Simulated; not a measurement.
# LuVO4: results and run times by method

The system is a crystal of composition LuVO4. A run at the HSE06 level (12 atoms, 4×4×4 k mesh) needed 4.2 min, on 4 threads of an Arm Neoverse V1. Every run below took under ten minutes.

Cell: 12 atoms, space group I4_1/a, edges of 6.523 Å, angles of 135.2°, 135.2° and 65.2°, 11.31 Å³ per atom. Single points with forces, stress and bands on a path, computed with an electronic-structure code. Settings: no spin polarisation. Each one ran with 4 threads of an Arm Neoverse V1.

| Method | Basis | k mesh | Gap (eV) | Pressure (GPa) | Largest force (eV/Å) | Wall time | Notes |
| --- | --- | --- | --- | --- | --- | --- | --- |
| PBE | PAW, 420 eV | 8×8×8 | 2.60 | 5.5 | 0.239 | 28 s | also fields on a grid |
| r²SCAN | PAW, 500 eV | 8×8×8 | 2.94 | 0.0 | 0.003 | 39 s |  |
| HSE06 | PAW, 420 eV | 4×4×4 | 4.18 | −1.2 | 0.616 | 4.2 min | also fields on a grid |
| PBE0 | PAW, 420 eV | 4×4×4 | 4.95 | −1.3 | 0.625 | 4.1 min |  |
| r²SCANh | PAW, 500 eV | 4×4×4 | 3.84 | −1.8 | 0.318 | 5.0 min |  |

No ratio to PBE is drawn for the higher levels, since the runs differ in settings.

Starting cell: 12 atoms, space group I4_1/a, edges of 6.600 Å, angles of 135.4°, 135.4° and 65°, 11.66 Å³ per atom. Relaxations of cell and atoms, run with an electronic-structure code. Settings: a 6×6×6 k mesh; no spin polarisation. Each run used 4 threads of an Arm Neoverse V2.

| Method | Basis | Relaxed volume (Å³/atom) | Gap (eV) | Wall time |
| --- | --- | --- | --- | --- |
| PBE-D3(BJ) | PAW, 420 eV | 11.42 | 2.54 | 53 s |
| r²SCAN | PAW, 500 eV | 11.31 | 2.94 | 80 s |

No cost ratio is given, since the runs differ in settings.

The HSE06 run was launched with `dft run input.yaml --threads 4 --pin off --max-ram 7372MiB --backend cpu --events-out ev --progress --plain --runs-dir out`.

Times are wall-clock times, each measured once on a host shared with other jobs, which makes it rough. The program was a development build of December 2026, and later builds may differ in speed. Gaps are read on the k mesh, which can miss the band edges. The results hold for the settings shown, and need not be converged.
